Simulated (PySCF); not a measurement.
# The cost of calculations on C7H18OP

C7H18OP (SMILES CCCC[PH2+]CCOC) has 27 atoms, and is taken here with a charge of +1 and with spin multiplicity 1. An NMR calculation at the PBE0/pcSseg-1 level (250 basis functions) needed 61 s in PySCF, on 1 thread of an Arm Neoverse V2.

Neighbour distances include: C–P 1.81 Å, C–O 1.39 to 1.41 Å, C–C 1.52 to 1.53 Å, P–H 1.40 to 1.41 Å. NMR calculations, run with PySCF 2.14.0 (with in-house routines). Settings: pcSseg-1 (250 functions); density fitting. Each run used 1 thread of an Arm Neoverse V2.

| Method | Mean C shielding (ppm) | Mean H shielding (ppm) | HOMO–LUMO gap (eV) | Wall time | Notes |
| --- | --- | --- | --- | --- | --- |
| KT2 | 149.0 | 28.40 | 5.25 | 75 s |  |
| PBE0 | 152.0 | 28.57 | 8.33 | 61 s | continuum solvent, water |

No ratio is drawn from the two times, since the runs differ in settings.

Times are wall-clock times, each measured once on a host shared with other jobs, which makes it rough. The results hold for the settings shown, and need not be converged.
